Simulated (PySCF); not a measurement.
# C5H9FOSi: results and run times by method

C5H9FOSi (SMILES CO[SiH]1CC=C(F)C1) has 17 atoms, and is taken here as neutral and with spin multiplicity 1. An NMR calculation at the PBE0/pcSseg-1 level (188 basis functions) took 30 s in PySCF, on 1 thread of an Arm Neoverse V1.

Neighbour distances include: Si–O 1.62 Å, Si–C 1.90 to 1.91 Å, C–F 1.36 Å, C–O 1.40 Å. NMR calculations, computed with PySCF 2.14.0 (with in-house routines). Settings: density fitting. Hardware for each run: 1 thread of an Arm Neoverse V1.

| Method | Basis | Mean C shielding (ppm) | Mean H shielding (ppm) | HOMO–LUMO gap (eV) | Wall time | Notes |
| --- | --- | --- | --- | --- | --- | --- |
| B97-2 | IGLO-II (243 functions) | 116.2 | 29.02 | 7.37 | 40 s |  |
| PBE0 | pcSseg-1 (188 functions) | 112.5 | 28.50 | 7.68 | 30 s | also field gradients |

No ratio is drawn from the two times, since the runs differ in settings.

Each time is the wall time of a single run on a shared host, where other jobs can slow it. The results hold for the settings shown, and need not be converged.
